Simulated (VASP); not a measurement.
# W2H2O7 at 2 levels of theory: results, times and hardware

The system is a periodic cell of composition W2H2O7. A run at the r²SCAN level (22 atoms, 4×4×4 k mesh) needed 36 min in VASP, with 1 MPI rank on an Intel Xeon 6975P-C (Granite Rapids).

Cell: 22 atoms, space group Fdd2, edges of 7.373, 7.371 and 7.371 Å, angles of 60°, 12.88 Å³ per atom. Single points with forces and stress, computed with VASP 6.6.1. Settings: a 4×4×4 k mesh; no spin polarisation.

| Method | Basis | Gap (eV) | Pressure (GPa) | Largest force (eV/Å) | Wall time | Hardware | Notes |
| --- | --- | --- | --- | --- | --- | --- | --- |
| PBE-D3(BJ)+U | PAW (H, O, W_sv), 600 eV | 2.03 | −2.2 | 0.049 | 11 min | 1 MPI rank, AMD EPYC 9R14 (Zen 4) | U = 6.2 eV on W |
| r²SCAN | PAW (H, O, W_sv), 520 eV | 1.89 | −8.7 | 0.591 | 36 min | 1 MPI rank, Intel Xeon 6975P-C (Granite Rapids) | also field gradients |

No cost ratio is given, since the runs differ in hardware and settings. The time of r²SCAN includes a first step with PBE, which took 7.7 min.

Each step of the r²SCAN run was launched with `mpirun -np 1 vasp_std > vasp.out`.

Each time is the wall time of a single run on a shared host, where other jobs can slow it. Gaps are read on the k mesh, which can miss the band edges. The results hold for the settings shown, and need not be converged.
